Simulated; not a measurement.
Timings for CKOS: PBE, CCSD(T) and more

CKOS has 4 atoms, and is taken here with a charge of +1 and with spin multiplicity 1. A run at the CCSD(T)/def2-TZVPPD level (164 basis functions) finished in 12 s, on 2 threads of an Arm Neoverse V1. Every run below took under a minute.

Neighbour distances: K–O 2.65 Å, C–S 1.54 Å, C–O 1.17 Å. Single points, run with an electronic-structure code. Hardware for each run: 2 threads of an Arm Neoverse V1.

Method     Basis                        Energy (hartree)  Correlation energy (hartree)  HOMO–LUMO gap (eV)  Wall time  Notes
PBE-D4     def2-TZVPPD (164 functions)  −1110.86630       –                             –                   2.2 s
revPBE-D4  def2-TZVPPD (164 functions)  −1111.17790       –                             –                   2.3 s
B97M-V     def2-TZVPPD (164 functions)  −1111.09693       –                             –                   9.5 s
r²SCAN-D4  def2-TZVPPD (164 functions)  −1111.25449       –                             –                   4.7 s
HF         STO-3G (32 functions)        −1097.44730       –                             –                   0.15 s
HSE06-D4   def2-TZVPPD (164 functions)  −1110.91556       –                             –                   3.1 s
PBE0-D4    def2-TZVPPD (164 functions)  −1110.93603       –                             7.44                3.1 s
ωB97M-V    def2-TZVPPD (164 functions)  −1111.29569       –                             –                   10 s
B2PLYP     def2-TZVPPD (164 functions)  −1111.02359       –                             –                   5.0 s      12 frozen orbitals
MP2        def2-QZVPPD (278 functions)  −1110.17673       −0.78838                      –                   8.5 s      12 frozen orbitals
CCSD(T)    def2-TZVPPD (164 functions)  −1110.10983       −0.74793                      –                   12 s       12 frozen orbitals

On like hardware and at like settings, ωB97M-V/def2-TZVPPD took about 4.6 times as long as PBE-D4/def2-TZVPPD, B2PLYP/def2-TZVPPD about 2.3 times and CCSD(T)/def2-TZVPPD about 5.6 times. No ratio to PBE-D4/def2-TZVPPD is drawn for MP2/def2-QZVPPD, since the runs differ in settings.

The CCSD(T)/def2-TZVPPD run was launched with:
    dft run in.yaml --threads 2 --pin off --events-out ev --progress --plain --max-ram 5222MiB

Times are wall-clock times, each measured once on a host shared with other jobs, which makes it rough. The times of the program are those of a development build of December 2026. Unless noted, its times include a search for a lower state from other starts. The results hold for the settings shown, and need not be converged.
